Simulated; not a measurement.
# Timings for AlGeSiPH2: HF and r²SCAN

AlGeSiPH2 has 6 atoms, and is taken here as neutral and with spin multiplicity 1. A run at the r²SCAN-D4/def2-SVP level (96 basis functions) finished in 6.9 s, on 1 thread of an Intel Xeon at 2.5 GHz (Skylake/Cascade Lake). Every run below took under ten seconds.

Neighbour distances include: Ge–P 2.32 Å, Ge–Si 2.32 Å, Al–P 2.38 Å, Al–Si 2.37 Å. Single points, computed with an electronic-structure code. Each one ran with 1 thread of an Intel Xeon at 2.5 GHz (Skylake/Cascade Lake).
- r²SCAN-D4 (def2-SVP, 96 functions; no search from other starts): 6.9 s; energy −2950.83007 hartree, HOMO–LUMO gap 1.63 eV
- HF (STO-3G, 47 functions): 2.4 s; energy −2914.29306 hartree

No cost ratio is given, since the runs differ in settings.

The r²SCAN-D4/def2-SVP run was launched with `dft run input.yaml --threads 1 --pin off --max-ram 2610MiB --events-out events.jsonl --progress --plain --runs-dir runs`.

Times are wall-clock times, each measured once on a shared host, where other jobs can slow it. The times of the program are those of a development build of December 2026. Unless noted, its times include a search for a lower state from other starts. Results belong to these settings; their convergence is not shown here.
